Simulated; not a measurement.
# What r²SCAN and PBE0 cost for C5H5FN

C5H5FN (SMILES Fc1cc[nH+]cc1) has 12 atoms, and is taken here with a charge of +1 and with spin multiplicity 3, which need not be its ground state. A run at the PBE0/def2-SVPD level (183 basis functions) took 29 s, on 2 threads of an Intel Xeon at 2.7 GHz. Every run below took under a minute.

Neighbour distances include: C–F 1.30 Å, C–N 1.35 Å, C–C 1.38 to 1.40 Å, N–H 1.02 Å. Single point, computed with an electronic-structure code. Settings: def2-SVPD (183 functions); unrestricted. PBE0 took 29 s on 2 threads of an Intel Xeon at 2.7 GHz. Result: energy −347.10539 hartree.

Another geometry was used too. Neighbour distances include: C–F 1.31 Å, C–N 1.34 Å, C–C 1.38 to 1.40 Å, N–H 1.02 Å. Single point, computed with an electronic-structure code. Settings: def2-SVP (123 functions); unrestricted; no search from other starts. r²SCAN-D4 took 7.8 s on 2 threads of an Intel Xeon at 2.7 GHz. Result: energy −347.28234 hartree.

The PBE0/def2-SVPD run was launched with `dft run input.yaml --threads 2 --pin off --max-ram 4350MiB --events-out events.jsonl --progress --plain --runs-dir runs`.

Each time is the wall time of a single run on a host shared with other jobs, which makes it rough. The times of the program are those of a development build of December 2026. Unless noted, its times include a search for a lower state from other starts. Results belong to these settings; their convergence is not shown here.
